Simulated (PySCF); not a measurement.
# Timings for C8H19ClS2Si: KT2 and PBE0

C8H19ClS2Si (SMILES CCCCS[SiH](Cl)SCCCC) has 31 atoms, and is taken here as neutral and with spin multiplicity 1. An NMR calculation at the PBE0/pcSseg-1 level (327 basis functions) finished in 1.7 min in PySCF, on 2 threads of an Intel Xeon Platinum 8488C (Sapphire Rapids).

Neighbour distances include: Si–Cl 2.09 Å, Si–S 2.12 Å, C–S 1.83 to 1.84 Å, C–C 1.52 Å. NMR calculation with field gradients and fields on a grid, run with PySCF 2.14.0 (with in-house routines). Settings: pcSseg-1 (327 functions); density fitting. PBE0 took 1.7 min on 2 threads of an Intel Xeon Platinum 8488C (Sapphire Rapids). Result: mean C shielding 157.1 ppm, mean H shielding 29.51 ppm, HOMO–LUMO gap 6.66 eV.

Another geometry was used too. Neighbour distances include: Si–Cl 2.03 Å, Si–S 2.14 Å, C–S 1.83 to 1.84 Å, C–C 1.52 to 1.53 Å. NMR calculation, computed with PySCF 2.14.0 (with in-house routines). Settings: 6-31G* (222 functions); density fitting. KT2 took 75 s on 1 thread of an Arm Neoverse V2. Result: mean C shielding 167.3 ppm, mean H shielding 30.33 ppm, HOMO–LUMO gap 4.79 eV.

Each time is the wall time of a single run on a shared host, where other jobs can slow it. Results belong to these settings; their convergence is not shown here.
